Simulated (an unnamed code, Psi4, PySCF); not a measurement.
Timings for C4H6: PBE, CCSD(T) and more

C4H6 (SMILES CC1=CC1) has 10 atoms, and is taken here as neutral and with spin multiplicity 1. A run at the CCSD(T)/def2-SVP level (86 basis functions) took 21 s in the unnamed code, on 1 thread of an Arm Neoverse V2.

Neighbour distances: C–C 1.29 to 1.50 Å, C–H 1.08 to 1.09 Å. Single points, run with the unnamed code. Settings: def2-SVP (86 functions). Each run used 1 thread of an Arm Neoverse V2.

Method    Energy (hartree)  Correlation energy (hartree)  HOMO–LUMO gap (eV)  Wall time  Notes
BLYP      −155.74020        –                             5.27                4.8 s
PBE       −155.61586        –                             5.26                5.1 s
r²SCAN    −155.72766        –                             5.68                8.7 s
HF        −154.75829        –                             14.20               2.1 s
BHLYP     −155.72628        –                             9.77                5.4 s
HSE06     −155.63114        –                             6.73                6.0 s
ωB97M-V   −155.74302        –                             11.98               46 s
PBE-QIDH  −155.57293        –                             –                   7.8 s      4 frozen orbitals
MP2       −155.30243        −0.54414                      –                   2.5 s      4 frozen orbitals
RPA@PBE   −155.62093        −0.88732                      –                   9.9 s      4 frozen orbitals
CCSD(T)   −155.36396        −0.60567                      –                   21 s       4 frozen orbitals

On like hardware and at like settings, ωB97M-V took about 8.9 times as long as PBE, PBE-QIDH about 1.5 times and MP2 about 0.48 times. A ratio under one can come from fewer iterations or a quieter host. No ratio to PBE is drawn for RPA@PBE or CCSD(T), because of different settings or possibly different loads on the hosts. MP2 gives 90 % of the correlation energy of CCSD(T).

The geometry is the same as above. Single points, run with Psi4 1.11. Settings: def2-SVP (86 functions). Each run used 1 thread of an Intel Xeon 6975P-C (Granite Rapids).

Method      Energy (hartree)  Correlation energy (hartree)  HOMO–LUMO gap (eV)  Dipole (D)  Notes
PBE         −155.61586        –                             5.26                0.97        also forces
r²SCAN      −155.72767        –                             5.68                0.98        also forces
HF          −154.75829        –                             14.20               0.91        also forces
PBE0        −155.64085        –                             7.52                0.95        also forces
DSD-PBEP86  −155.47355        –                             –                   –           4 frozen orbitals; density fitting for correlation
MP2         −155.30243        −0.54414                      –                   –           4 frozen orbitals
MP3         −155.33685        −0.57855                      –                   –           4 frozen orbitals
CCSD(T)     −155.36396        −0.60567                      –                   –           4 frozen orbitals

MP2 gives 90 % of the correlation energy of CCSD(T).

The geometry is the same as above. Single points, run with PySCF 2.14.0. Each run used 1 thread of an Intel Xeon at 2.5 GHz (Skylake/Cascade Lake).

Method  Basis                     Energy (hartree)  Correlation energy (hartree)  HOMO–LUMO gap (eV)  Dipole (D)  Notes
r²SCAN  6-31G* (68 functions)     −155.83403        –                             5.79                0.94        also forces
HF      def2-SVP (86 functions)   −154.75829        –                             14.20               0.91        also forces
PBE0    def2-SVP (86 functions)   −155.64085        –                             7.52                0.95        also forces
B2PLYP  6-311G** (108 functions)  −155.80546        –                             –                   –           4 frozen orbitals
MP2     def2-SVP (86 functions)   −155.30243        −0.54414                      –                   –           4 frozen orbitals; also forces

The CCSD(T)/def2-SVP (unnamed code) run was launched with:
    dft run in.yaml --threads 1 --pin off --max-ram 3480MiB --events-out events.jsonl --progress --plain --runs-dir runs

Each time is the wall time of a single run on a host shared with other jobs, which makes it rough. The times of the unnamed code are those of a development build of December 2026. Unless noted, its times include a search for a lower state from other starts. The results hold for the settings shown, and need not be converged.
